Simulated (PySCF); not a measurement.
# How long does PBE0 take for C4H9OP?

C4H9OP has 15 atoms, and is taken here as neutral and with spin multiplicity 1. An NMR calculation at the PBE0/pcSseg-1 level (154 basis functions) finished in 17 s in PySCF, on 1 thread of an Arm Neoverse V1. Every run below took under a minute.

Neighbour distances include: P–O 1.47 Å, C–P 1.82 to 1.94 Å, C–C 1.53 to 1.62 Å, P–H 1.34 Å. No bond of normal length joins C4H7OP, H and H, which come within 1.39 Å. TDDFT calculation with polarisability, computed with PySCF 2.14.0 (with in-house routines). Settings: def2-SVPD (199 functions); density fitting. CAM-B3LYP (5 singlets and 2 triplets) took 30 s on 1 thread of an Arm Neoverse V1. Result: lowest singlet excitation 6.76 eV, HOMO–LUMO gap 9.76 eV.

The geometry is the same as above. NMR calculation with field gradients, computed with PySCF 2.14.0 (with in-house routines). Settings: pcSseg-1 (154 functions); density fitting. PBE0 took 17 s on 1 thread of an Arm Neoverse V1. Result: mean C shielding 125.4 ppm, mean H shielding 26.72 ppm, HOMO–LUMO gap 7.73 eV.

Times are wall-clock times, each measured once on a shared host, where other jobs can slow it. Results belong to these settings; their convergence is not shown here.
